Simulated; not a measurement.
# CH7BNSi at 11 levels of theory: results, times and hardware

CH7BNSi (SMILES B[N][SiH2]C) has 11 atoms, and is taken here as neutral and with spin multiplicity 2. A run at the CCSD(T)/def2-TZVPP level (233 basis functions) took 8.3 min, on 4 threads of an Intel Xeon Platinum 8488C (Sapphire Rapids).

Neighbour distances include: Si–N 1.72 Å, Si–C 1.86 Å, B–N 1.34 Å, Si–H 1.49 Å. Single points, run with an electronic-structure code. Settings: unrestricted. Each run used 4 threads of an Intel Xeon Platinum 8488C (Sapphire Rapids).

| Method | Basis | Energy (hartree) | Correlation energy (hartree) | Dipole (D) | Wall time | Notes |
| --- | --- | --- | --- | --- | --- | --- |
| LDA | def2-TZVPP (233 functions) | −409.14650 | – | – | 1.3 s |  |
| BLYP-D4 | def2-TZVPP (233 functions) | −411.41935 | – | – | 2.1 s |  |
| B97M-V | def2-TZVPP (233 functions) | −411.39337 | – | – | 7.0 s |  |
| r²SCAN-D4 | def2-TZVPP (233 functions) | −411.36512 | – | 1.41 | 4.3 s | also forces |
| HSE06-D4 | def2-TZVPP (233 functions) | −411.17469 | – | – | 3.2 s |  |
| PBE0-D4 | def2-TZVPP (233 functions) | −411.18934 | – | – | 3.4 s |  |
| r²SCAN0-D4 | def2-TZVPP (233 functions) | −411.34982 | – | – | 4.6 s |  |
| PBE-QIDH | def2-TZVPP (233 functions) | −411.07648 | – | – | 5.0 s | 8 frozen orbitals |
| MP2 | def2-QZVPP (451 functions) | −410.71411 | −0.61303 | – | 28 s | 8 frozen orbitals |
| RPA@PBE | def2-TZVPP (233 functions) | −411.07960 | −1.05754 | – | 4.4 s | 8 frozen orbitals |
| CCSD(T) | def2-TZVPP (233 functions) | −410.74154 | −0.65572 | – | 8.3 min | 8 frozen orbitals |

No ratio to LDA/def2-TZVPP is drawn for the higher levels, because of different settings or searches for a lower state.

The CCSD(T)/def2-TZVPP run was launched with `dft run in.yaml --threads 4 --pin off --events-out ev --progress --plain --max-ram 10444MiB`.

Each time is the wall time of a single run on a host shared with other jobs, which makes it rough. The program was a development build of December 2026, and later builds may differ in speed. Unless noted, its times include a search for a lower state from other starts. Results belong to these settings; their convergence is not shown here.
